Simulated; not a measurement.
The cost of calculations on GaAl2N3

The system is a crystal of composition GaAl2N3. A run at the r²SCAN level (12 atoms, 12×12×2 k mesh) finished in 70 s, on 1 thread of an Arm Neoverse N1. Every run below took under five minutes.

Cell: 12 atoms, space group P6_3mc, edges of 3.158, 3.158 and 15.307 Å, angles of 90°, 90° and 120°, 11.02 Å³ per atom. Single points with forces and stress, run with an electronic-structure code. Settings: no spin polarisation. Each one ran with 1 thread of an Arm Neoverse N1.

Method  Basis        k mesh   Gap (eV)  Pressure (GPa)  Largest force (eV/Å)  Wall time
PBE     PAW, 420 eV  6×6×1    3.02      0.0             0.004                 7.7 s
r²SCAN  PAW, 500 eV  12×12×2  3.54      −5.2            0.091                 70 s

No ratio is drawn from the two times, since the runs differ in settings.

The r²SCAN run was launched with:
    dft run input.yaml --threads 1 --pin off --max-ram 2560MiB --backend cpu --events-out ev --progress --plain --runs-dir out

Times are wall-clock times, each measured once on a shared host, where other jobs can slow it. The times of the program are those of a development build of December 2026. Gaps are read on the k mesh, which can miss the band edges. The results hold for the settings shown, and need not be converged.
